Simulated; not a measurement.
# The cost of calculations on BH2OCl3

BH2OCl3 has 7 atoms, and is taken here with a charge of +1 and with spin multiplicity 2. A run at the CCSD(T)/def2-TZVPP level (216 basis functions) finished in 5.5 s, on one NVIDIA H100 GPU and 2 threads of an AMD EPYC 7R13 (Zen 3). Every run below took under five minutes.

Neighbour distances: B–Cl 1.79 to 1.82 Å, B–O 1.66 Å, O–H 0.97 Å. Single points, computed with an electronic-structure code. Settings: unrestricted.

| Method | Basis | Energy (hartree) | Correlation energy (hartree) | Wall time | Hardware | Notes |
| --- | --- | --- | --- | --- | --- | --- |
| PBE-D4 | def2-TZVPP (216 functions) | −1481.05376 | – | 12 s | 2 threads, AMD EPYC 7R13 (Zen 3) |  |
| r²SCAN-D4 | def2-TZVPP (216 functions) | −1481.58040 | – | 22 s | 2 threads, AMD EPYC 7R13 (Zen 3) |  |
| B3LYP-D4 | def2-TZVPP (216 functions) | −1481.76973 | – | 16 s | 2 threads, AMD EPYC 7R13 (Zen 3) |  |
| PBE0-D4 | def2-TZVPP (216 functions) | −1481.15126 | – | 14 s | 2 threads, AMD EPYC 7R13 (Zen 3) |  |
| ωB97M-V | def2-TZVPP (216 functions) | −1481.60187 | – | 68 s | 2 threads, AMD EPYC 7R13 (Zen 3) |  |
| B2PLYP | def2-TZVPP (216 functions) | −1481.24307 | – | 30 s | 2 threads, AMD EPYC 7R13 (Zen 3) | 17 frozen orbitals |
| MP2 | def2-QZVPP (384 functions) | −1480.06112 | −0.97833 | 14 s | 1 × NVIDIA H100 + 2 threads, AMD EPYC 7R13 (Zen 3) | 17 frozen orbitals |
| CCSD(T) | def2-TZVPP (216 functions) | −1480.03968 | −0.99925 | 5.5 s | 1 × NVIDIA H100 + 2 threads, AMD EPYC 7R13 (Zen 3) | 17 frozen orbitals |

No ratio to PBE-D4/def2-TZVPP is drawn for the higher levels, because of different hardware or settings or searches for a lower state. The T1 diagnostic reaches 0.049, so coupled cluster is less dependable here than usual.

The CCSD(T)/def2-TZVPP run was launched with `dft run in.yaml --threads 2 --pin off --events-out ev --progress --plain --max-ram 20480MiB --backend cuda --devices 0, --max-vram 18GiB`.

Each time is the wall time of a single run on a host shared with other jobs, which makes it rough. Other jobs may have used the GPU too. The program was a development build of December 2026, and later builds may differ in speed. Unless noted, its times include a search for a lower state from other starts. Results belong to these settings; their convergence is not shown here.
